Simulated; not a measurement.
# Timings for K2AgF4: PBE and r²SCAN

The system is a crystal of composition K2AgF4. A run at the r²SCAN level (14 atoms, 9×4×5 k mesh) finished in 3.9 min, on 1 thread of an Arm Neoverse V2. Every run below took under five minutes.

Cell: 14 atoms, space group P2_1/c, edges of 3.738, 10.146 and 6.379 Å, angles of 90°, 91.4° and 90°, 17.28 Å³ per atom. Single points with forces, stress, populations and field gradients, computed with an electronic-structure code. Settings: no spin polarisation. Each one ran with 1 thread of an Arm Neoverse V2.

| Method | Basis | k mesh | Gap (eV) | Pressure (GPa) | Largest force (eV/Å) | Wall time |
| --- | --- | --- | --- | --- | --- | --- |
| PBE | PAW, 420 eV | 8×3×5 | none | 3.1 | 0.241 | 68 s |
| r²SCAN | PAW, 500 eV | 9×4×5 | none | 0.3 | 0.072 | 3.9 min |

No cost ratio is given, since the runs differ in settings.

The r²SCAN run was launched with `dft run input.yaml --threads 1 --pin off --max-ram 2560MiB --backend cpu --events-out ev --progress --plain --runs-dir out`.

Each time is the wall time of a single run on a shared host, where other jobs can slow it. The program was a development build of December 2026, and later builds may differ in speed. Results belong to these settings; their convergence is not shown here.
